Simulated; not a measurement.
# Timings for La35YO53: PBE, HSE06 and more

The system is a supercell of composition La35YO53. A run at the HSE06 level (89 atoms, 1×1×1 k mesh) took 9.2 min, on 8 threads of an Arm Neoverse V1. Every run below took under ten minutes.

Cell: 89 atoms, edges of 11.822, 11.822 and 12.376 Å, angles of 90°, 90° and 120°, 16.83 Å³ per atom. Single points with forces, run with an electronic-structure code. Settings: no spin polarisation.

| Method | Basis | k mesh | Gap (eV) | Largest force (eV/Å) | Wall time | Hardware |
| --- | --- | --- | --- | --- | --- | --- |
| PBE | PAW (an earlier set), 420 eV | 1×1×1 shifted | 0.75 | 0.052 | 50 s | 8 threads, Arm Neoverse V1 |
| r²SCAN | PAW (an earlier set), 500 eV | 1×1×1 | 0.88 | 0.067 | 33 s | 8 threads, Arm Neoverse V1 |
| HSE06 | PAW (an earlier set), 420 eV | 1×1×1 | 1.41 | 0.269 | 9.2 min | 8 threads, Arm Neoverse V1 |
| HSE06 | PAW (an earlier set), 420 eV | 1×1×1 | 1.41 | 0.269 | 33 s | 1 × NVIDIA H100 + 4 threads, AMD EPYC 7R13 (Zen 3) |

No ratio to PBE is drawn for r²SCAN, HSE06 (CPU) or HSE06 (GPU), since the runs differ in hardware or settings.

The HSE06 (CPU) run was launched with `dft run input.yaml --threads 8 --pin off --max-ram 19783MiB --backend cpu --events-out ev --progress --plain --runs-dir out`.

Times are wall-clock times, each measured once on a host shared with other jobs, which makes it rough. Other jobs may have used the GPU too. The program was a development build of December 2026, and later builds may differ in speed. Gaps lie between the cell's highest filled and lowest empty level on the k mesh. Results belong to these settings; their convergence is not shown here.
